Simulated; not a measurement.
# How long does PBE0 take for AlSiNH4F2?

AlSiNH4F2 has 9 atoms, and is taken here with a charge of +1 and with spin multiplicity 2. A run at the PBE0-D4/def2-TZVP level (191 basis functions) needed 4.4 s, on 4 threads of an Arm Neoverse V1, building on an earlier run.

Neighbour distances include: Al–F 1.67 Å, Si–N 1.76 Å, Al–N 1.78 Å, Si–H 1.50 to 1.51 Å. Single points, run with an electronic-structure code. Settings: def2-TZVP (191 functions); unrestricted; no search from other starts; started from an earlier run. Each one ran with 4 threads of an Arm Neoverse V1.

| Method | Energy (hartree) | Wall time |
| --- | --- | --- |
| PBE-D4 | −788.20015 | 3.0 s |
| r²SCAN-D4 | −788.58083 | 6.5 s |
| PBE0-D4 | −788.24659 | 4.4 s |

No ratio to PBE-D4 is drawn for r²SCAN-D4 or PBE0-D4, because of a start from an earlier run.

The PBE0-D4 run was launched with `dft run in.yaml --threads 4 --pin off --events-out ev --progress --plain --max-ram 3916MiB`.

Each time is the wall time of a single run on a host shared with other jobs, which makes it rough. The times of the program are those of a development build of December 2026. Results belong to these settings; their convergence is not shown here.
